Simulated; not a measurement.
# The cost of calculations on C2H8NSb

C2H8NSb (SMILES C[NH+](C)[SbH-]) has 12 atoms, and is taken here as neutral and with spin multiplicity 1. A run at the r²SCAN-D4/def2-SVP level (108 basis functions) took 3.3 s, on 2 threads of an Intel Xeon Platinum 8259CL (Cascade Lake). Every run below took under ten seconds.

Neighbour distances include: Sb–N 2.41 Å, C–N 1.44 to 1.45 Å, Sb–H 1.76 Å, N–H 1.01 Å. Single points, computed with an electronic-structure code. Hardware for each run: 2 threads of an Intel Xeon Platinum 8259CL (Cascade Lake).
- r²SCAN-D4 (def2-SVP, 108 functions; no search from other starts; core potential): 3.3 s; energy −375.88419 hartree
- HF (STO-3G, 50 functions): 0.93 s; energy −6384.50154 hartree

No cost ratio is given, since the runs differ in settings.

The r²SCAN-D4/def2-SVP run was launched with `dft run input.yaml --threads 2 --pin off --max-ram 4350MiB --events-out events.jsonl --progress --plain --runs-dir runs`.

Times are wall-clock times, each measured once on a shared host, where other jobs can slow it. The times of the program are those of a development build of December 2026. Unless noted, its times include a search for a lower state from other starts. Results belong to these settings; their convergence is not shown here.
